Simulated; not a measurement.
# How long does CCSD(T) take for H2O2F2?

H2O2F2 (SMILES FF.OO) has 6 atoms, and is taken here as neutral and with spin multiplicity 1. A run at the CCSD(T)/def2-TZVPPD level (194 basis functions) took 57 s, on 4 threads of an Arm Neoverse V2.

Neighbour distances: F–F 1.38 Å, O–O 1.42 Å, O–H 0.97 Å. No bond of normal length joins F2 and H2O2, which come within 2.46 Å. Single points, computed with an electronic-structure code. Hardware for each run: 4 threads of an Arm Neoverse V2.

| Method | Basis | Energy (hartree) | Correlation energy (hartree) | HOMO–LUMO gap (eV) | Wall time | Notes |
| --- | --- | --- | --- | --- | --- | --- |
| PBE-D4 | def2-TZVPPD (194 functions) | −350.89901 | – | – | 1.0 s |  |
| revPBE-D4 | def2-TZVPPD (194 functions) | −351.13250 | – | – | 1.1 s |  |
| B97M-V | def2-TZVPPD (194 functions) | −351.10106 | – | – | 3.4 s |  |
| r²SCAN-D4 | def2-TZVPPD (194 functions) | −351.06770 | – | – | 1.9 s |  |
| HF | STO-3G (22 functions) | −344.73518 | – | – | 0.05 s |  |
| B3LYP-D4 | def2-TZVPPD (194 functions) | −351.22775 | – | – | 1.6 s |  |
| PBE0-D4 | def2-TZVPPD (194 functions) | −350.87265 | – | 4.94 | 1.4 s |  |
| ωB97M-V | def2-TZVPPD (194 functions) | −351.12805 | – | – | 3.9 s |  |
| B2PLYP | def2-TZVPPD (194 functions) | −351.02138 | – | – | 2.9 s | 4 frozen orbitals |
| MP2 | def2-QZVPPD (330 functions) | −350.72923 | −1.10164 | – | 7.5 s | 4 frozen orbitals |
| CCSD(T) | def2-TZVPPD (194 functions) | −350.68126 | −1.06747 | – | 57 s | 4 frozen orbitals |

At the same numerical settings on the same kind of machine, ωB97M-V/def2-TZVPPD took about 3.9 times as long as PBE-D4/def2-TZVPPD, B2PLYP/def2-TZVPPD about 2.9 times and CCSD(T)/def2-TZVPPD about 57 times. No ratio to PBE-D4/def2-TZVPPD is drawn for MP2/def2-QZVPPD, since the runs differ in settings.

The CCSD(T)/def2-TZVPPD run was launched with `dft run in.yaml --threads 4 --pin off --events-out ev --progress --plain --max-ram 9574MiB`.

Each time is the wall time of a single run on a host shared with other jobs, which makes it rough. The times of the program are those of a development build of December 2026. Unless noted, its times include a search for a lower state from other starts. Results belong to these settings; their convergence is not shown here.
